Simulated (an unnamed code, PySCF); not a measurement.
# C4H8F2SSi: results and run times by method

C4H8F2SSi (SMILES CC(F)([SiH3])C(=S)CF) has 16 atoms, and is taken here as neutral and with spin multiplicity 1. An NMR calculation at the PBE0/pcSseg-1 level (190 basis functions) finished in PySCF, on 1 thread of an Intel Xeon at 2.5 GHz.

Neighbour distances include: C–S 1.63 Å, Si–C 1.97 Å, C–F 1.37 to 1.39 Å, C–C 1.47 to 1.52 Å. Single points, run with the unnamed code. Hardware for each run: 4 threads of an Arm Neoverse V1.
- r²SCAN-D4 (def2-SVP, 160 functions; no search from other starts): 2.9 s; energy −1043.85213 hartree
- HF (STO-3G, 56 functions): 0.30 s; energy −1029.08039 hartree

No ratio is drawn from the two times, since the runs differ in settings.

Another geometry was used too. Neighbour distances include: C–S 1.63 Å, Si–C 1.97 Å, C–F 1.37 to 1.39 Å, C–C 1.46 to 1.52 Å. NMR calculation with field gradients and a triplet excitation, computed with PySCF 2.14.0 (with in-house routines). Settings: pcSseg-1 (190 functions); density fitting; PBE0. Result: mean C shielding 58.9 ppm, mean H shielding 27.90 ppm, HOMO–LUMO gap 4.18 eV.

The r²SCAN-D4/def2-SVP run was launched with `dft run input.yaml --threads 4 --pin off --max-ram 7830MiB --events-out events.jsonl --progress --plain --runs-dir runs`.

Times are wall-clock times, each measured once on a host shared with other jobs, which makes it rough. The unnamed code was a development build of December 2026, and later builds may differ in speed. Unless noted, its times include a search for a lower state from other starts. The results hold for the settings shown, and need not be converged.
